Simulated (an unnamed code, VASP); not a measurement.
# Timings for PbSn2Se3: r²SCAN

The system is a crystal of composition PbSn2Se3. A relaxation of cell and atoms at the r²SCAN+rVV10 level (6 atoms, 8×8×8 k mesh) took 6.8 min in the unnamed code, on 2 threads of an Intel Xeon at 2.7 GHz.

Starting cell: 6 atoms, space group Immm, edges of 9.002 Å, angles of 155.9°, 146.1° and 42°, 27.65 Å³ per atom. Relaxation of cell and atoms, run with the unnamed code. Settings: plane waves to 500 eV with PAW; an 8×8×8 k mesh; no spin polarisation. r²SCAN+rVV10 took 6.8 min on 2 threads of an Intel Xeon at 2.7 GHz. Result: relaxed volume 28.19 Å³/atom, no gap.

The cell is the same as at the start above. Single point with forces and stress, run with VASP 6.6.1. Settings: plane waves to 500 eV with PAW (Pb_d, Se, Sn_d); a 6×6×6 k mesh; no spin polarisation; PBEsol. Result: no gap, pressure 0.0 GPa.

The r²SCAN+rVV10 run was launched with `dft run input.yaml --threads 2 --pin off --max-ram 2211MiB --backend cpu --events-out ev --progress --plain --runs-dir out`.

Each time is the wall time of a single run on a shared host, where other jobs can slow it. The times of the unnamed code are those of a development build of December 2026. The results hold for the settings shown, and need not be converged.
